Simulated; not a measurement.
# Ca4 at 12 levels of theory: results, times and hardware

Ca4 has 4 atoms, and is taken here as neutral and with spin multiplicity 1. A run at the CCSD(T)/def2-TZVPP level (144 basis functions) took 13 s, on 4 threads of an Arm Neoverse V2, building on an earlier run. Every run below took under a minute.

Neighbour distances: Ca–Ca 3.73 Å. Single points, computed with an electronic-structure code. Settings: no search from other starts. Hardware for each run: 4 threads of an Arm Neoverse V2.

| Method | Basis | Energy (hartree) | Correlation energy (hartree) | HOMO–LUMO gap (eV) | Wall time | Notes |
| --- | --- | --- | --- | --- | --- | --- |
| PBE | def2-TZVP (144 functions) | −2709.40578 | – | 0.96 | 2.2 s | started from an earlier run; also forces |
| revPBE | def2-TZVP (144 functions) | −2709.87780 | – | 0.97 | 2.0 s | started from an earlier run |
| B97M-V | def2-TZVP (144 functions) | −2709.60518 | – | 1.08 | 9.5 s | started from an earlier run |
| r²SCAN | def2-TZVP (144 functions) | −2710.11914 | – | 1.04 | 5.5 s | started from an earlier run |
| HF | def2-TZVP (144 functions) | −2706.98156 | – | 4.73 | 1.4 s | started from an earlier run |
| B3LYP | 6-31G (108 functions) | −2710.20002 | – | 1.95 | 2.7 s |  |
| HSE06 | def2-TZVP (144 functions) | −2709.55162 | – | 1.41 | 2.8 s | started from an earlier run |
| PBE0 | def2-TZVP (144 functions) | −2709.58277 | – | 2.05 | 3.1 s | started from an earlier run |
| PBE-QIDH | def2-TZVP (144 functions) | −2709.18258 | – | – | 4.5 s | 20 frozen orbitals; started from an earlier run |
| MP2 | def2-TZVP (144 functions) | −2707.84206 | −0.86049 | – | 2.6 s | 20 frozen orbitals; started from an earlier run |
| RPA@PBE | def2-TZVP (144 functions) | −2708.28677 | −1.35569 | – | 3.6 s | 20 frozen orbitals; started from an earlier run |
| CCSD(T) | def2-TZVPP (144 functions) | −2707.93194 | −0.95038 | – | 13 s | 20 frozen orbitals; started from an earlier run |

No ratio to PBE/def2-TZVP is drawn for the higher levels, since the runs differ in settings.

The CCSD(T)/def2-TZVPP run was launched with `dft run in.yaml --threads 4 --pin off --events-out ev --progress --plain --max-ram 3916MiB`.

Times are wall-clock times, each measured once on a host shared with other jobs, which makes it rough. The program was a development build of December 2026, and later builds may differ in speed. Results belong to these settings; their convergence is not shown here.
